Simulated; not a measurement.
# Timings for Ge22PH32: PBE, PBE0 and more

Ge22PH32 has 55 atoms, and is taken here as neutral and with spin multiplicity 2. A run at the PBE0-D4/def2-SVP level (882 basis functions) finished in 32 s, on one NVIDIA H100 GPU and 11 threads of an AMD EPYC 7R13 (Zen 3), building on an earlier run. Every run below took under a minute.

Neighbour distances: Ge–Ge 2.44 to 2.49 Å, Ge–P 2.35 to 2.36 Å, Ge–H 1.55 to 1.62 Å. Single points, computed with an electronic-structure code. Settings: unrestricted; no search from other starts; density fitting. Each one ran with one NVIDIA H100 GPU and 11 threads of an AMD EPYC 7R13 (Zen 3).

| Method | Basis | Energy (hartree) | Dipole (D) | Wall time | Notes |
| --- | --- | --- | --- | --- | --- |
| PBE-D4 | def2-SVP (882 functions) | −46042.27369 | 1.82 | 11 s | started from an earlier run; also forces |
| r²SCAN-D4 | def2-SVP (882 functions) | −46049.22925 | – | 13 s | started from an earlier run |
| HF | 6-31G (671 functions) | −46010.10491 | – | 16 s |  |
| B3LYP-D4 | 6-31G (671 functions) | −46048.48955 | – | 14 s |  |
| PBE0-D4 | def2-SVP (882 functions) | −46043.54079 | 1.95 | 32 s | started from an earlier run; also forces |
| ωB97M-V | STO-3G (437 functions) | −45526.39706 | 1.39 | 36 s | also forces |

No ratio to PBE-D4/def2-SVP is drawn for the higher levels, because of different settings or a start from an earlier run.

The PBE0-D4/def2-SVP run was launched with `dft run in.yaml --threads 11 --pin off --events-out ev --progress --plain --max-ram 174080MiB --backend cuda --devices 0, --max-vram 75GiB`.

Times are wall-clock times, each measured once on a shared host, where other jobs can slow it. The program was a development build of December 2026, and later builds may differ in speed. Results belong to these settings; their convergence is not shown here.
